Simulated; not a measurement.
# GeSiNH5F: results and run times by method

GeSiNH5F has 9 atoms, and is taken here with a charge of +1 and with spin multiplicity 1. A run at the CCSD(T)/def2-SVP level (103 basis functions) took 6.6 s, on 2 threads of an Intel Xeon Platinum 8488C (Sapphire Rapids).

Neighbour distances include: Ge–F 2.11 Å, Ge–N 1.79 Å, Si–F 1.74 Å, Si–H 1.48 Å. Single points, computed with an electronic-structure code. Each one ran with 2 threads of an Intel Xeon Platinum 8488C (Sapphire Rapids).
- MP2 (def2-TZVPP, 222 functions; 16 frozen orbitals): 5.7 s; energy −2521.82303 hartree, correlation energy −0.80662 hartree
- CCSD(T) (def2-SVP, 103 functions; 16 frozen orbitals): 6.6 s; energy −2521.16376 hartree, correlation energy −0.71065 hartree

No cost ratio is given, since the runs differ in settings.

The CCSD(T)/def2-SVP run was launched with `dft run input.yaml --threads 2 --pin off --max-ram 4350MiB --events-out events.jsonl --progress --plain --runs-dir runs`.

Each time is the wall time of a single run on a shared host, where other jobs can slow it. The program was a development build of December 2026, and later builds may differ in speed. Unless noted, its times include a search for a lower state from other starts. The results hold for the settings shown, and need not be converged.
